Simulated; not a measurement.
How long does CCSD(T) take for C5H6Cl2O2?

C5H6Cl2O2 (SMILES OC1=COC(C(Cl)Cl)C1) has 15 atoms, and is taken here as neutral and with spin multiplicity 1. A run at the CCSD(T)/def2-SVP level (164 basis functions) finished in 3.3 min, on 2 threads of an Intel Xeon at 2.5 GHz (Skylake/Cascade Lake). Every run below took under five minutes.

Neighbour distances include: C–Cl 1.79 to 1.80 Å, C–O 1.36 to 1.43 Å, C–C 1.34 to 1.55 Å, O–H 0.97 Å. Single points, run with an electronic-structure code. Each one ran with 2 threads of an Intel Xeon at 2.5 GHz (Skylake/Cascade Lake).

Method   Basis                       Energy (hartree)  Correlation energy (hartree)  Wall time  Notes
MP2      def2-TZVPP (385 functions)  −1263.33048       −1.66121                      66 s       17 frozen orbitals
CCSD(T)  def2-SVP (164 functions)    −1262.36844       −1.41422                      3.3 min    17 frozen orbitals

No cost ratio is given, since the runs differ in settings.

Another geometry was used too. Neighbour distances include: C–Cl 1.77 Å, C–O 1.36 to 1.42 Å, C–C 1.33 to 1.54 Å, O–H 0.96 Å. Single point, run with an electronic-structure code. Settings: def2-SVP (164 functions); no search from other starts. r²SCAN-D4 took 6.9 s on 2 threads of an Intel Xeon at 2.5 GHz (Skylake/Cascade Lake). Result: energy −1264.16181 hartree, HOMO–LUMO gap 4.58 eV.

The CCSD(T)/def2-SVP run was launched with:
    dft run input.yaml --threads 2 --pin off --max-ram 5220MiB --events-out events.jsonl --progress --plain --runs-dir runs

Each time is the wall time of a single run on a host shared with other jobs, which makes it rough. The times of the program are those of a development build of December 2026. Unless noted, its times include a search for a lower state from other starts. Results belong to these settings; their convergence is not shown here.
